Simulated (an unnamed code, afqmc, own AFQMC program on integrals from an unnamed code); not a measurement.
# WSiH2 at 14 levels of theory: results, times and hardware

WSiH2 has 4 atoms, and is taken here as neutral and with spin multiplicity 7, which need not be its ground state. A run at the CCSDT(Q)/def2-SVP level (60 basis functions) finished in 86 s in the unnamed code, on 1 thread of an Arm Neoverse V2. Every run below took under five minutes.

Neighbour distances: W–Si 2.52 Å, Si–H 1.49 Å. The geometry need not be a minimum. Single points, computed with the unnamed code. Settings: core potential.

| Method | Basis | Energy (hartree) | Correlation energy (hartree) | Wall time | Hardware | Notes |
| --- | --- | --- | --- | --- | --- | --- |
| LDA | def2-SVP (60 functions) | −356.17707 | – | 2.0 s | 1 thread, Arm Neoverse V2 | unrestricted |
| PBE | def2-SVP (60 functions) | −357.38367 | – | 4.4 s | 1 thread, Arm Neoverse V2 | unrestricted |
| r²SCAN | def2-SVP (60 functions) | −357.52076 | – | 8.5 s | 1 thread, AMD EPYC 7R13 (Zen 3) | unrestricted |
| HF | def2-SVP (60 functions) | −356.30485 | – | 1.3 s | 1 thread, Arm Neoverse V2 | unrestricted |
| B3LYP | def2-SVP (60 functions) | −357.53868 | – | 5.5 s | 1 thread, Arm Neoverse V2 | unrestricted |
| PBE0 | def2-SVP (60 functions) | −357.37339 | – | 3.0 s | 1 thread, AMD EPYC 7R13 (Zen 3) | unrestricted |
| r²SCANh | def2-SVP (60 functions) | −357.49911 | – | 11 s | 1 thread, Arm Neoverse V2 | unrestricted |
| B2PLYP | def2-SVP (60 functions) | −357.15504 | – | 3.5 s | 1 thread, Arm Neoverse V2 | 9 frozen orbitals; unrestricted |
| MP2 | def2-SVP (60 functions) | −356.45989 | −0.16268 | 3.0 s | 1 thread, Arm Neoverse V2 | 9 frozen orbitals; restricted open-shell |
| RPA@PBE | def2-SVP (60 functions) | −356.61975 | −0.34103 | 8.5 s | 1 thread, Arm Neoverse V2 | 9 frozen orbitals; unrestricted |
| MRCISD+Q(12,11) | def2-SVP (60 functions) | −356.49466 | – | 24 s | 1 thread, Arm Neoverse V2 | frozen core; restricted open-shell |
| CCSD(T) | def2-SVP (60 functions) | −356.50028 | −0.19543 | 19 s | 1 thread, Arm Neoverse V2 | 9 frozen orbitals; unrestricted; also forces |
| CCSD(T) | def2-TZVPP (126 functions) | −356.66663 | −0.24743 | 28 s | 1 × NVIDIA H100 + 1 thread, AMD EPYC 7R13 (Zen 3) | 9 frozen orbitals; unrestricted |
| CCSDT(Q) | def2-SVP (60 functions) | −356.50188 | −0.19703 | 86 s | 1 thread, Arm Neoverse V2 | 9 frozen orbitals; unrestricted |

No ratio to PBE/def2-SVP is drawn for the higher levels, because of different hardware or settings or searches for a lower state. CCSDT(Q)/def2-SVP lies 1.60 millihartree below CCSD(T)/def2-SVP.

The geometry is the same as above. Single point, computed with afqmc (an in-house AFQMC program). Settings: def2-SVP (60 functions); unrestricted; 12 correlated electrons; integrals made beforehand. AFQMC/HF (phaseless, with the HF trial state; statistical error 0.82 millihartree) result: energy −356.49902 hartree.

The CCSDT(Q)/def2-SVP run was launched with `dft run in.yaml --threads 1 --pin off --events-out ev --progress --plain --max-ram 2393MiB`.

Times are wall-clock times, each measured once on a shared host, where other jobs can slow it. Other jobs may have used the GPU too. The unnamed code was a development build of December 2026, and later builds may differ in speed. Unless noted, its times include a search for a lower state from other starts. The results hold for the settings shown, and need not be converged.
